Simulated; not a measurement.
# What r²SCAN and PBE0 cost for Si3H6ClF

Si3H6ClF (SMILES F[SiH](Cl)[SiH2][SiH3]) has 11 atoms, and is taken here as neutral and with spin multiplicity 3, which need not be its ground state. A run at the PBE0/def2-SVPD level (170 basis functions) needed 14 s, on 2 threads of an Intel Xeon 6975P-C (Granite Rapids). Every run below took under a minute.

Neighbour distances: Si–Cl 2.06 Å, Si–Si 2.33 to 2.34 Å, Si–F 1.63 Å, Si–H 1.49 Å. Single point, run with an electronic-structure code. Settings: def2-SVPD (170 functions); unrestricted. PBE0 took 14 s on 2 threads of an Intel Xeon 6975P-C (Granite Rapids). Result: energy −1430.93520 hartree.

Another geometry was used too. Neighbour distances: Si–Cl 2.03 Å, Si–Si 2.31 to 2.33 Å, Si–F 1.62 Å, Si–H 1.46 to 1.47 Å. Single point, run with an electronic-structure code. Settings: def2-SVP (116 functions); unrestricted; no search from other starts. r²SCAN-D4 took 8.7 s on 2 threads of an Intel Xeon at 2.5 GHz (Skylake/Cascade Lake). Result: energy −1431.38218 hartree.

The PBE0/def2-SVPD run was launched with `dft run input.yaml --threads 2 --pin off --max-ram 4350MiB --events-out events.jsonl --progress --plain --runs-dir runs`.

Each time is the wall time of a single run on a shared host, where other jobs can slow it. The times of the program are those of a development build of December 2026. Unless noted, its times include a search for a lower state from other starts. The results hold for the settings shown, and need not be converged.
